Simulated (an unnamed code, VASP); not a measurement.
# Timings for Os8: r²SCAN

The system is an interface cell of composition Os8. A relaxation of the atoms and part of the cell at the r²SCAN+rVV10 level (8 atoms, 24×24×6 k mesh) took 2.6 min in the unnamed code, on 4 threads of an Intel Xeon Platinum 8488C (Sapphire Rapids).

Starting cell: 8 atoms, edges of 2.729, 2.729 and 17.272 Å, angles of 90°, 90° and 120°. Relaxation of the atoms and part of the cell, run with the unnamed code. Further output: fields on a grid. Settings: plane waves to 500 eV with PAW (an earlier set); a 24×24×6 k mesh; no spin polarisation. r²SCAN+rVV10 took 2.6 min on 4 threads of an Intel Xeon Platinum 8488C (Sapphire Rapids). Result: no gap.

Another structure of this composition: 8 atoms, edges of 2.752, 2.752 and 17.418 Å, angles of 90°, 90° and 120°. Single point with forces and stress, computed with VASP 6.6.1. Settings: plane waves to 520 eV with PAW (Os); a 21×21×5 k mesh; no spin polarisation; PBE. Result: no gap.

The r²SCAN+rVV10 run was launched with `dft run input.yaml --threads 4 --pin off --max-ram 10240MiB --backend cpu --events-out ev --progress --plain --runs-dir out`.

Times are wall-clock times, each measured once on a shared host, where other jobs can slow it. The unnamed code was a development build of December 2026, and later builds may differ in speed. The results hold for the settings shown, and need not be converged.
